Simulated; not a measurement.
# The cost of calculations on C2H10O2Si2

C2H10O2Si2 (SMILES CCO[SiH2]O[SiH3]) has 16 atoms, and is taken here as neutral and with spin multiplicity 1. A run at the r²SCAN-D4/def2-SVP level (142 basis functions) took 1.9 s, on 4 threads of an Arm Neoverse V1. Every run below took under ten seconds.

Neighbour distances include: Si–O 1.61 to 1.62 Å, C–O 1.40 Å, C–C 1.52 Å, Si–H 1.46 Å. Single points, run with an electronic-structure code. Each one ran with 4 threads of an Arm Neoverse V1.

| Method | Basis | Energy (hartree) | Wall time | Notes |
| --- | --- | --- | --- | --- |
| r²SCAN-D4 | def2-SVP (142 functions) | −811.22246 | 1.9 s | no search from other starts |
| HF | STO-3G (48 functions) | −799.58672 | 0.18 s |  |

No ratio is drawn from the two times, since the runs differ in settings.

The r²SCAN-D4/def2-SVP run was launched with `dft run input.yaml --threads 4 --pin off --max-ram 7830MiB --events-out events.jsonl --progress --plain --runs-dir runs`.

Times are wall-clock times, each measured once on a host shared with other jobs, which makes it rough. The times of the program are those of a development build of December 2026. Unless noted, its times include a search for a lower state from other starts. The results hold for the settings shown, and need not be converged.
